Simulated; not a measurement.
# What r²SCAN and HSE06 cost for Ga95SiN96

The system is a supercell of composition Ga95SiN96 with a charge of −1 per cell. A run at the HSE06 level (192 atoms, 1×1×1 shifted k mesh) took 3.8 min, on one NVIDIA GB200 GPU and 8 threads of an Arm Neoverse V2. Every run below took under five minutes.

Cell: 192 atoms, edges of 12.731, 16.538 and 10.371 Å, angles of 90°, 11.37 Å³ per atom. Single points with forces, populations and analysis of states, computed with an electronic-structure code. Settings: a 1×1×1 shifted k mesh; no spin polarisation; symmetry off. Hardware for each run: one NVIDIA GB200 GPU and 8 threads of an Arm Neoverse V2.

| Method | Basis | Gap (eV) | Largest force (eV/Å) | Wall time |
| --- | --- | --- | --- | --- |
| r²SCAN | PAW, 500 eV | 0.67 | 0.119 | 12 s |
| HSE06 | PAW, 420 eV | 0.74 | 0.143 | 3.8 min |

No ratio is drawn from the two times, since the runs differ in settings. At one k point in this cell, the results of HSE06 may be off.

The HSE06 run was launched with `dft run in.yaml --threads 8 --pin off --max-ram 118750MiB --runs-dir r --events-out ev --progress --plain --backend cuda --devices 0, --max-vram 170GiB`.

Each time is the wall time of a single run on a host shared with other jobs, which makes it rough. Other jobs may have used the GPU too. The program was a development build of December 2026, and later builds may differ in speed. Gaps lie between the cell's highest filled and lowest empty level on the k mesh. Results belong to these settings; their convergence is not shown here.
